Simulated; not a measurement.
# What HF and r²SCAN cost for ZnGaNH4

ZnGaNH4 (SMILES [ZnH2-][NH2+][Ga]) has 7 atoms, and is taken here as neutral and with spin multiplicity 1. A run at the r²SCAN-D4/def2-SVP level (97 basis functions) finished in 2.3 s, on 2 threads of an Intel Xeon Platinum 8259CL (Cascade Lake).

Neighbour distances: Ga–N 1.96 Å, Zn–N 2.29 Å, Zn–H 1.51 to 1.52 Å, N–H 1.02 Å. Single points, run with an electronic-structure code. Each one ran with 2 threads of an Intel Xeon Platinum 8259CL (Cascade Lake).

| Method | Basis | Energy (hartree) | HOMO–LUMO gap (eV) | Wall time | Notes |
| --- | --- | --- | --- | --- | --- |
| r²SCAN-D4 | def2-SVP (97 functions) | −3760.78508 | 2.78 | 2.3 s | no search from other starts |
| HF | STO-3G (45 functions) | −3714.07487 | – | 11 s |  |

No cost ratio is given, since the runs differ in settings.

The r²SCAN-D4/def2-SVP run was launched with `dft run input.yaml --threads 2 --pin off --max-ram 4350MiB --events-out events.jsonl --progress --plain --runs-dir runs`.

Times are wall-clock times, each measured once on a host shared with other jobs, which makes it rough. The times of the program are those of a development build of December 2026. Unless noted, its times include a search for a lower state from other starts. The results hold for the settings shown, and need not be converged.
